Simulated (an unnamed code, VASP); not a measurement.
Timings for VO2: PBE, HSE06 and more

The system is a crystal of composition VO2. A run at the HSE06 level (6 atoms, 4×4×6 k mesh) finished in 27 s in the unnamed code, on 4 threads of an Intel Xeon 6975P-C (Granite Rapids).

Cell: 6 atoms, space group P4_2/mnm, edges of 4.530, 4.530 and 2.869 Å, angles of 90°, 9.81 Å³ per atom. Single points, computed with the unnamed code. Settings: a 4×4×6 k mesh; no spin polarisation.

Method  Basis        Gap (eV)  Pressure (GPa)  Largest force (eV/Å)  Wall time  Hardware                                              Notes
PBE     PAW, 420 eV  none      2.2             0.535                 0.40 s     8 threads, Arm Neoverse V2                            also forces and stress
r²SCAN  PAW, 500 eV  none      −4.1            0.422                 2.3 s      8 threads, Intel Xeon Platinum 8259CL (Cascade Lake)  also forces and stress
HSE06   PAW, 420 eV  none      –               –                     27 s       4 threads, Intel Xeon 6975P-C (Granite Rapids)        also fields on a grid
PBE0    PAW, 420 eV  none      –               –                     15 s       4 threads, Intel Xeon 6975P-C (Granite Rapids)        also fields on a grid

No ratio to PBE is drawn for r²SCAN, HSE06 or PBE0, since the runs differ in hardware and settings.

Starting cell: 6 atoms, space group P4_2/mnm, edges of 4.507, 4.507 and 3.044 Å, angles of 90°, 10.31 Å³ per atom. Relaxations of cell and atoms, run with VASP 6.6.1. Further output: populations. Settings: spin-polarised.

Method  Basis                  k mesh  Relaxed volume (Å³/atom)  Gap (eV)  Net moment (μB)  Hardware                                                Notes
PBE+U   PAW (O, V_sv), 720 eV  8×8×10  10.27                     1.31      0.00             4 MPI ranks, AMD EPYC 7571                              U = 3.25 eV on V
r²SCAN  PAW (O, V_sv), 660 eV  4×4×6   9.76                      none      2.00             4 MPI ranks, Intel Xeon Platinum 8259CL (Cascade Lake)

The HSE06 run was launched with:
    dft run input.yaml --threads 4 --pin off --max-ram 9216MiB --backend cpu --events-out ev --progress --plain --runs-dir out

Each time is the wall time of a single run on a shared host, where other jobs can slow it. The unnamed code was a development build of December 2026, and later builds may differ in speed. Gaps are read on the k mesh, which can miss the band edges. The results hold for the settings shown, and need not be converged.
